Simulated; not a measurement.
# The cost of calculations on C4H8B2F2

C4H8B2F2 (SMILES BC(C)=C(C)B(F)F) has 16 atoms, and is taken here as neutral and with spin multiplicity 1. A run at the r²SCAN-D4/def2-SVP level (152 basis functions) finished in 2.5 s, on 4 threads of an Arm Neoverse V1.

Neighbour distances include: B–F 1.32 Å, C–C 1.37 to 1.51 Å, B–C 1.56 Å, C–H 1.09 Å. Single points, run with an electronic-structure code. Each run used 4 threads of an Arm Neoverse V1.
- r²SCAN-D4 (def2-SVP, 152 functions; no search from other starts): 2.5 s; energy −406.18790 hartree
- HF (STO-3G, 48 functions): 0.22 s; energy −399.19253 hartree

No ratio is drawn from the two times, since the runs differ in settings.

The r²SCAN-D4/def2-SVP run was launched with `dft run input.yaml --threads 4 --pin off --max-ram 7830MiB --events-out events.jsonl --progress --plain --runs-dir runs`.

Times are wall-clock times, each measured once on a shared host, where other jobs can slow it. The times of the program are those of a development build of December 2026. Unless noted, its times include a search for a lower state from other starts. The results hold for the settings shown, and need not be converged.
